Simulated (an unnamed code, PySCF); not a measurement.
# How long does CCSD(T) take for C3H7NO?

C3H7NO (SMILES CCC(N)=O) has 12 atoms, and is taken here as neutral and with spin multiplicity 1. A run at the CCSD(T)/def2-TZVPP level (253 basis functions) took 2.5 min in the unnamed code, on 4 threads of an Arm Neoverse V1.

Neighbour distances include: C–O 1.21 Å, C–N 1.36 Å, C–C 1.51 to 1.52 Å, N–H 1.00 Å. Single points, run with the unnamed code. Each one ran with 4 threads of an Arm Neoverse V1.

| Method | Basis | Energy (hartree) | Correlation energy (hartree) | HOMO–LUMO gap (eV) | Dipole (D) | Wall time | Notes |
| --- | --- | --- | --- | --- | --- | --- | --- |
| BLYP-D4 | def2-TZVPP (253 functions) | −248.56048 | – | 5.35 | – | 1.8 s |  |
| revPBE-D4 | def2-TZVPP (253 functions) | −248.58507 | – | 5.36 | – | 1.8 s |  |
| B97M-V | def2-TZVPP (253 functions) | −248.60492 | – | 6.18 | – | 8.0 s |  |
| r²SCAN-D4 | def2-TZVPP (253 functions) | −248.49644 | – | 5.95 | 3.70 | 4.1 s | also forces |
| CAM-B3LYP-D4 | def2-TZVPP (253 functions) | −248.52593 | – | 10.35 | – | 2.7 s |  |
| HSE06-D4 | def2-TZVPP (253 functions) | −248.33894 | – | 7.28 | – | 2.5 s |  |
| PBE0-D4 | def2-TZVPP (253 functions) | −248.35281 | – | 8.07 | – | 2.2 s |  |
| PBE-QIDH | def2-TZVPP (253 functions) | −248.30999 | – | – | – | 4.9 s | 5 frozen orbitals |
| MP2 | def2-QZVPP (495 functions) | −248.14288 | −1.01329 | – | – | 22 s | 5 frozen orbitals |
| RPA@PBE | def2-TZVPP (253 functions) | −248.58376 | −1.51991 | – | – | 5.5 s | 5 frozen orbitals |
| CCSD(T) | def2-TZVPP (253 functions) | −248.13741 | −1.01933 | – | – | 2.5 min | 5 frozen orbitals |

On like hardware and at like settings, PBE-QIDH/def2-TZVPP took about 2.8 times as long as BLYP-D4/def2-TZVPP, RPA@PBE/def2-TZVPP about 3.2 times and CCSD(T)/def2-TZVPP about 86 times. No ratio to BLYP-D4/def2-TZVPP is drawn for r²SCAN-D4/def2-TZVPP or MP2/def2-QZVPP, since the runs differ in settings.

Neighbour distances include: C–O 1.21 Å, C–N 1.36 Å, C–C 1.51 to 1.52 Å, N–H 1.00 Å. NMR calculations, run with PySCF 2.14.0 (with in-house routines). Settings: pcSseg-2 (278 functions); density fitting. Each run used 2 threads of an Intel Xeon at 2.5 GHz.

| Method | Mean C shielding (ppm) | Mean H shielding (ppm) | HOMO–LUMO gap (eV) |
| --- | --- | --- | --- |
| KT3 | 114.2 | 29.20 | 5.28 |
| ωB97X-D | 111.7 | 29.24 | 11.28 |

At the same numerical settings on the same kind of machine, ωB97X-D took about as long as KT3.

The CCSD(T)/def2-TZVPP run was launched with `dft run in.yaml --threads 4 --pin off --events-out ev --progress --plain --max-ram 10444MiB`.

Times are wall-clock times, each measured once on a shared host, where other jobs can slow it. The unnamed code was a development build of December 2026, and later builds may differ in speed. Unless noted, its times include a search for a lower state from other starts. The results hold for the settings shown, and need not be converged.
